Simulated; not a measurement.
# The cost of calculations on Cu15Ga16AlSe31

The system is a supercell of composition Cu15Ga16AlSe31. A run at the HSE06 level (63 atoms, 1×1×1 shifted k mesh) finished in 1.7 min, on one NVIDIA H100 GPU and 4 threads of an AMD EPYC 7R13 (Zen 3). Every run below took under five minutes.

Cell: 63 atoms, edges of 11.140, 11.140 and 11.071 Å, angles of 90°, 21.81 Å³ per atom. Single points with forces, populations and analysis of states, run with an electronic-structure code. Settings: a 1×1×1 shifted k mesh; no spin polarisation; symmetry off. Each run used one NVIDIA H100 GPU and 4 threads of an AMD EPYC 7R13 (Zen 3).

| Method | Basis | Gap (eV) | Largest force (eV/Å) | Wall time |
| --- | --- | --- | --- | --- |
| r²SCAN | PAW, 500 eV | 1.06 | 0.264 | 14 s |
| HSE06 | PAW, 420 eV | 1.67 | 0.539 | 1.7 min |

No cost ratio is given, since the runs differ in settings.

The HSE06 run was launched with `dft run in.yaml --threads 4 --pin off --max-ram 42750MiB --runs-dir r --events-out ev --progress --plain --backend cuda --devices 0, --max-vram 37GiB`.

Times are wall-clock times, each measured once on a shared host, where other jobs can slow it. Other jobs may have used the GPU too. The program was a development build of December 2026, and later builds may differ in speed. Gaps lie between the cell's highest filled and lowest empty level on the k mesh. The results hold for the settings shown, and need not be converged.
